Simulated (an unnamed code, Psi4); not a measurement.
# Li4H4 at 9 levels of theory: results, times and hardware

Li4H4 has 8 atoms, and is taken here with a charge of +1 and with spin multiplicity 2. A run at the CCSD(T)/def2-TZVPP level (132 basis functions) finished in the unnamed code, on 4 threads of an Arm Neoverse V1, building on an earlier run.

Neighbour distances: Li–Li 2.42 Å, Li–H 1.82 to 1.84 Å. Single points, run with Psi4 1.11. Settings: def2-TZVP (80 functions); unrestricted.

| Method | Energy (hartree) | Correlation energy (hartree) | Wall time | Hardware | Notes |
| --- | --- | --- | --- | --- | --- |
| r²SCAN | −32.18634 | – | 85 s | 1 thread, Intel Xeon 6975P-C (Granite Rapids) | also forces |
| B3LYP | −32.25341 | – | 21 s | 1 thread, Intel Xeon 6975P-C (Granite Rapids) | also forces |
| PBE0 | −32.11917 | – | 24 s | 1 thread, Intel Xeon 6975P-C (Granite Rapids) | also forces |
| DSD-PBEP86 | −32.08358 | – | 37 s | 1 thread, Intel Xeon Platinum 8124M (Skylake/Cascade Lake) | no frozen orbitals; density fitting for correlation |
| MP3 | −32.07842 | −0.23126 | 13 s | 1 thread, Intel Xeon Platinum 8124M (Skylake/Cascade Lake) | no frozen orbitals |
| CCSD(T) | −32.09004 | −0.24288 | 57 s | 1 thread, AMD EPYC 9R45 (Zen 5) | no frozen orbitals |

No ratio to r²SCAN is drawn for the higher levels, since the runs differ in hardware or settings.

Another geometry was used too. Neighbour distances: Li–Li 2.49 Å, Li–H 1.83 Å. Single points, run with the unnamed code. Settings: unrestricted. Each run used 4 threads of an Arm Neoverse V1.

| Method | Basis | Energy (hartree) | Correlation energy (hartree) | Notes |
| --- | --- | --- | --- | --- |
| PBE-D4 | def2-TZVP (80 functions) | −32.11789 | – | no search from other starts; started from an earlier run |
| r²SCAN-D4 | def2-TZVP (80 functions) | −32.19543 | – | no search from other starts; started from an earlier run |
| PBE0-D4 | def2-TZVP (80 functions) | −32.12933 | – |  |
| CCSD(T) | def2-TZVPP (132 functions) | −32.13168 | −0.26652 | no frozen orbitals; no search from other starts; started from an earlier run |

No ratio to PBE-D4/def2-TZVP is drawn for r²SCAN-D4/def2-TZVP, PBE0-D4/def2-TZVP or CCSD(T)/def2-TZVPP, because of different settings or a start from an earlier run.

The CCSD(T)/def2-TZVPP run was launched with `dft run in.yaml --threads 4 --pin off --events-out ev --progress --plain --max-ram 3916MiB`.

Times are wall-clock times, each measured once on a shared host, where other jobs can slow it. Results belong to these settings; their convergence is not shown here.
